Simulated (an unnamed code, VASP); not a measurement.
# The cost of calculations on Hg10Cd2Te12

The system is an interface cell of composition Hg10Cd2Te12. A run at the HSE06 level (24 atoms, 4×4×1 k mesh) took 64 s in the unnamed code, on one NVIDIA GB300 GPU and 8 threads of an Arm Neoverse V2.

Cell: 24 atoms, edges of 4.589, 4.589 and 39.169 Å, angles of 90°. Single points with forces, populations and analysis of states, run with the unnamed code. Settings: a 4×4×1 k mesh; no spin polarisation. Each one ran with one NVIDIA GB300 GPU and 8 threads of an Arm Neoverse V2.

| Method | Basis | Gap (eV) | Largest force (eV/Å) | Wall time |
| --- | --- | --- | --- | --- |
| r²SCAN | PAW, 500 eV | none | 0.010 | 6.4 s |
| HSE06 | PAW, 420 eV | 0.17 | 0.029 | 64 s |

No cost ratio is given, since the runs differ in settings.

The cell is the same as above. Single points with forces and stress, computed with VASP 6.6.1. Settings: no spin polarisation. Each run used 1 MPI rank on an AMD EPYC (Zen 5).

| Method | Basis | k mesh | Gap (eV) | Largest force (eV/Å) | Notes |
| --- | --- | --- | --- | --- | --- |
| PBEsol | PAW (Cd, Hg, Te), 400 eV | 6×6×1 | none | 0.002 |  |
| r²SCAN | PAW (Cd, Hg, Te), 440 eV | 4×4×1 | none | 0.010 | also fields on a grid |

r²SCAN includes a first step with PBE.

The HSE06 run was launched with `dft run in.yaml --threads 8 --pin off --max-ram 118750MiB --runs-dir r --events-out ev --progress --plain --backend cuda --devices 0,`.

Times are wall-clock times, each measured once on a shared host, where other jobs can slow it. Other jobs may have used the GPU too. The unnamed code was a development build of December 2026, and later builds may differ in speed. Gaps lie between the cell's highest filled and lowest empty level on the k mesh. Results belong to these settings; their convergence is not shown here.
